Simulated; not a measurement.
# The cost of calculations on SiSbPF

SiSbPF (SMILES [F][Sb-][Si]#P) has 4 atoms, and is taken here with a charge of −1 and with spin multiplicity 1. A run at the r²SCAN-D4/def2-SVPD level (103 basis functions) finished in 6.0 s, on 1 thread of an AMD EPYC (Zen 3).

Neighbour distances: Si–Sb 2.48 Å, Sb–F 2.16 Å, Si–P 2.04 Å. Single points, computed with an electronic-structure code. Each run used 1 thread of an AMD EPYC (Zen 3).

| Method | Basis | Energy (hartree) | HOMO–LUMO gap (eV) | Wall time | Notes |
| --- | --- | --- | --- | --- | --- |
| r²SCAN-D4 | def2-SVPD (103 functions) | −970.73928 | 1.07 | 6.0 s | no search from other starts; core potential |
| HF | STO-3G (50 functions) | −6971.65474 | – | 2.2 s |  |

No ratio is drawn from the two times, since the runs differ in settings.

The r²SCAN-D4/def2-SVPD run was launched with `dft run input.yaml --threads 1 --pin off --max-ram 2610MiB --events-out events.jsonl --progress --plain --runs-dir runs`.

Times are wall-clock times, each measured once on a host shared with other jobs, which makes it rough. The program was a development build of December 2026, and later builds may differ in speed. Unless noted, its times include a search for a lower state from other starts. The results hold for the settings shown, and need not be converged.
